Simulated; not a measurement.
# Timings for AlPH2F2: r²SCAN and PBE0

AlPH2F2 (SMILES [F][Al]([F])[PH2]) has 6 atoms, and is taken here as neutral and with spin multiplicity 3, which need not be its ground state. A run at the PBE0/def2-TZVPD level (184 basis functions) needed 53 s, on 1 thread of an AMD EPYC (Zen 3). Every run below took under a minute.

Neighbour distances: Al–P 2.30 Å, Al–F 1.66 Å, P–H 1.43 Å. Single point, computed with an electronic-structure code. Settings: def2-TZVPD (184 functions); unrestricted. PBE0 took 53 s on 1 thread of an AMD EPYC (Zen 3). Result: energy −784.32919 hartree.

Another geometry was used too. Neighbour distances: Al–P 2.30 Å, Al–F 1.65 to 1.66 Å, P–H 1.40 Å. Single point, computed with an electronic-structure code. Settings: def2-SVP (74 functions); unrestricted; no search from other starts. r²SCAN-D4 took 9.3 s on 1 thread of an AMD EPYC (Zen 3). Result: energy −784.14911 hartree.

The PBE0/def2-TZVPD run was launched with `dft run input.yaml --threads 1 --pin off --max-ram 2610MiB --events-out events.jsonl --progress --plain --runs-dir runs`.

Each time is the wall time of a single run on a host shared with other jobs, which makes it rough. The program was a development build of December 2026, and later builds may differ in speed. Unless noted, its times include a search for a lower state from other starts. The results hold for the settings shown, and need not be converged.
